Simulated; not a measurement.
# CuGe: results and run times by method

The system is a crystal of composition CuGe. A relaxation of cell and atoms at the r²SCAN level (4 atoms, 12×12×10 k mesh) took 2.6 min, on 1 thread of an AMD EPYC 7R43 (Zen 3). Every run below took under five minutes.

Starting cell: 4 atoms, space group P6_3/mmc, edges of 3.941, 3.941 and 4.774 Å, angles of 90°, 90° and 120°, 16.06 Å³ per atom. Relaxation of cell and atoms, run with an electronic-structure code. Settings: plane waves to 500 eV with PAW; a 12×12×10 k mesh; no spin polarisation. r²SCAN took 2.6 min on 1 thread of an AMD EPYC 7R43 (Zen 3). Result: relaxed volume 15.26 Å³/atom, no gap.

Starting cell: 4 atoms, space group P6_3/mmc, edges of 4.001, 4.001 and 4.825 Å, angles of 90°, 90° and 120°, 16.72 Å³ per atom. Relaxation of cell and atoms, run with an electronic-structure code. Settings: plane waves to 420 eV with PAW; a 12×12×10 k mesh; no spin polarisation. PBE took 2.4 min on 1 thread of an Arm Neoverse N1. Result: relaxed volume 15.88 Å³/atom, no gap.

The r²SCAN run was launched with `dft run input.yaml --threads 1 --pin off --max-ram 2560MiB --backend cpu --events-out ev --progress --plain --runs-dir out`.

Times are wall-clock times, each measured once on a host shared with other jobs, which makes it rough. The times of the program are those of a development build of December 2026. The results hold for the settings shown, and need not be converged.
